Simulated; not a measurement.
SiPHO at 3 levels of theory: results, times and hardware

SiPHO (SMILES O[Si]#P) has 4 atoms, and is taken here as neutral and with spin multiplicity 1. A run at the CCSD(T)/def2-TZVPP level (129 basis functions) took 22 s, on 1 thread of an Intel Xeon at 2.5 GHz (Skylake/Cascade Lake). Every run below took under a minute.

Neighbour distances: Si–P 2.01 Å, Si–O 1.59 Å, O–H 0.95 Å. Single points, computed with an electronic-structure code. Each one ran with 1 thread of an Intel Xeon at 2.5 GHz (Skylake/Cascade Lake).

Method     Basis                    Energy (hartree)  Wall time  Notes
r²SCAN-D4  def2-SVP (55 functions)  −706.28680        2.9 s      no search from other starts
HF         STO-3G (24 functions)    −696.76553        0.49 s

No ratio is drawn from the two times, since the runs differ in settings.

Another geometry was used too. Neighbour distances: Si–P 1.96 Å, Si–O 1.63 Å, O–H 0.96 Å. Single point, computed with an electronic-structure code. Settings: def2-TZVPP (129 functions). CCSD(T) (11 frozen orbitals) took 22 s on 1 thread of an Intel Xeon at 2.5 GHz (Skylake/Cascade Lake). Result: energy −705.66456 hartree, correlation energy −0.53574 hartree.

The CCSD(T)/def2-TZVPP run was launched with:
    dft run input.yaml --threads 1 --pin off --max-ram 2610MiB --events-out events.jsonl --progress --plain --runs-dir runs

Each time is the wall time of a single run on a host shared with other jobs, which makes it rough. The times of the program are those of a development build of December 2026. Unless noted, its times include a search for a lower state from other starts. The results hold for the settings shown, and need not be converged.
